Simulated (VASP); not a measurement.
# How long does r²SCAN take for Li15BaO8?

The system is a supercell of composition Li15BaO8 with a charge of +1 per cell. A run at the r²SCAN level (24 atoms, 4×4×4 k mesh) finished in 26 min in VASP, with 1 MPI rank on an AMD EPYC 7R13 (Zen 3).

Cell: 24 atoms, edges of 6.581 Å, angles of 60°, 8.40 Å³ per atom. Single points with forces and stress, run with VASP 6.6.1. Settings: a 4×4×4 k mesh; no spin polarisation.
- PBE (plane waves to 520 eV with PAW (Ba_sv, Li_sv, O)): 10 min with 1 MPI rank on an Intel Xeon Platinum 8375C (Ice Lake); largest force 0.443 eV/Å
- r²SCAN (plane waves to 720 eV with PAW (Ba_sv, Li_sv, O); also field gradients): 26 min with 1 MPI rank on an AMD EPYC 7R13 (Zen 3); largest force 0.506 eV/Å

No cost ratio is given, since the runs differ in hardware and settings. The time of r²SCAN includes a first step with PBE, which took 4.0 min. A busy host probably lengthened the run of r²SCAN.

Each step of the r²SCAN run was launched with `mpirun -np 1 vasp_std > vasp.out`.

Each time is the wall time of a single run on a shared host, where other jobs can slow it. Results belong to these settings; their convergence is not shown here.
